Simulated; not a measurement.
# The cost of calculations on C2H9N3OSi

C2H9N3OSi (SMILES C=N[Si](N)(N)OC) has 16 atoms, and is taken here as neutral and with spin multiplicity 1. A run at the r²SCAN-D4/def2-SVP level (147 basis functions) finished in 2.1 s, on 4 threads of an Arm Neoverse V1. Every run below took under ten seconds.

Neighbour distances include: Si–O 1.63 Å, Si–N 1.73 to 1.74 Å, C–O 1.40 Å, C–N 1.25 Å. Single points, computed with an electronic-structure code. Each run used 4 threads of an Arm Neoverse V1.

| Method | Basis | Energy (hartree) | Wall time | Notes |
| --- | --- | --- | --- | --- |
| r²SCAN-D4 | def2-SVP (147 functions) | −610.15018 | 2.1 s | no search from other starts |
| HF | STO-3G (48 functions) | −600.75066 | 0.20 s |  |

No ratio is drawn from the two times, since the runs differ in settings.

The r²SCAN-D4/def2-SVP run was launched with `dft run input.yaml --threads 4 --pin off --max-ram 7830MiB --events-out events.jsonl --progress --plain --runs-dir runs`.

Each time is the wall time of a single run on a host shared with other jobs, which makes it rough. The program was a development build of December 2026, and later builds may differ in speed. Unless noted, its times include a search for a lower state from other starts. The results hold for the settings shown, and need not be converged.
